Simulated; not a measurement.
CH7GaOSi at 2 levels of theory: results, times and hardware

CH7GaOSi has 11 atoms, and is taken here with a charge of −1 and with spin multiplicity 2. A run at the B3LYP5/def2-TZVPP level (250 basis functions) took 12 s, on 4 threads of an Arm Neoverse V1. Every run below took under a minute.

Neighbour distances include: Ga–O 1.78 Å, Si–C 1.90 Å, C–O 1.41 Å, Ga–H 1.55 to 1.56 Å. Single point, run with an electronic-structure code. Settings: def2-TZVPP (250 functions); unrestricted; scalar-relativistic. B3LYP5 took 12 s on 4 threads of an Arm Neoverse V1. Result: energy −2347.42287 hartree.

Another geometry was used too. Neighbour distances include: Ga–O 1.81 Å, Si–C 1.88 Å, C–O 1.41 Å, Ga–H 1.54 to 1.62 Å. The geometry need not be a minimum. Single point with forces, run with an electronic-structure code. Settings: def2-SVPD (161 functions); unrestricted. revPBE-D4 took 8.5 s on 4 threads of an Arm Neoverse V1. Result: energy −2331.20718 hartree.

The B3LYP5/def2-TZVPP run was launched with:
    dft run in.yaml --threads 4 --pin off --events-out ev --progress --plain --max-ram 10444MiB

Times are wall-clock times, each measured once on a host shared with other jobs, which makes it rough. The times of the program are those of a development build of December 2026. Unless noted, its times include a search for a lower state from other starts. The results hold for the settings shown, and need not be converged.
